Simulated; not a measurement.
# The cost of calculations on C5H5BrF2

C5H5BrF2 (SMILES FC(F)C1C=C(Br)C1) has 13 atoms, and is taken here as neutral and with spin multiplicity 1. A run at the CCSD(T)/def2-SVP level (155 basis functions) took 51 s, on 4 threads of an Arm Neoverse V2.

Neighbour distances: C–Br 1.88 Å, C–F 1.37 Å, C–C 1.35 to 1.57 Å, C–H 1.10 to 1.12 Å. Single points, computed with an electronic-structure code. Each one ran with 4 threads of an Arm Neoverse V2.
- MP2 (def2-TZVPP, 335 functions; 16 frozen orbitals): 10 s; energy −2965.22570 hartree, correlation energy −1.58050 hartree
- CCSD(T) (def2-SVP, 155 functions; 16 frozen orbitals): 51 s; energy −2964.21368 hartree, correlation energy −1.34673 hartree

No ratio is drawn from the two times, since the runs differ in settings.

Another geometry was used too. Neighbour distances: C–Br 1.87 Å, C–F 1.35 to 1.36 Å, C–C 1.33 to 1.56 Å, C–H 1.07 to 1.10 Å. Single point, computed with an electronic-structure code. Settings: def2-SVP (155 functions); no search from other starts. r²SCAN-D4 took 2.1 s on 4 threads of an Arm Neoverse V2. Result: energy −2966.51768 hartree.

The CCSD(T)/def2-SVP run was launched with `dft run input.yaml --threads 4 --pin off --max-ram 7830MiB --events-out events.jsonl --progress --plain --runs-dir runs`.

Each time is the wall time of a single run on a shared host, where other jobs can slow it. The program was a development build of December 2026, and later builds may differ in speed. Unless noted, its times include a search for a lower state from other starts. Results belong to these settings; their convergence is not shown here.
